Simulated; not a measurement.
# The cost of calculations on CH2F2GaN

CH2F2GaN has 7 atoms, and is taken here with a charge of −1 and with spin multiplicity 2. A run at the CAM-B3LYP/x2c-TZVPPall level (200 basis functions) finished in 8.5 s, on 4 threads of an Arm Neoverse V1.

Neighbour distances include: Ga–F 1.74 to 1.75 Å, Ga–C 1.97 Å, C–N 1.26 Å, N–H 1.02 Å. Single point with forces, run with an electronic-structure code. Settings: aug-cc-pVTZ (289 functions); unrestricted; density fitting. SVWN5 took 8.5 s on 4 threads of an Arm Neoverse V1. Result: energy −2213.77630 hartree.

Another geometry was used too. Neighbour distances include: Ga–F 1.72 to 1.76 Å, Ga–C 2.01 Å, C–N 1.27 Å, N–H 1.10 Å. The geometry need not be a minimum. Single point with forces, computed with an electronic-structure code. Settings: x2c-TZVPPall (200 functions); unrestricted. CAM-B3LYP took 8.5 s on 4 threads of an Arm Neoverse V1. Result: energy −2238.07572 hartree.

The CAM-B3LYP/x2c-TZVPPall run was launched with `dft run in.yaml --threads 4 --pin off --events-out ev --progress --plain --max-ram 10444MiB`.

Each time is the wall time of a single run on a shared host, where other jobs can slow it. The program was a development build of December 2026, and later builds may differ in speed. Unless noted, its times include a search for a lower state from other starts. Results belong to these settings; their convergence is not shown here.
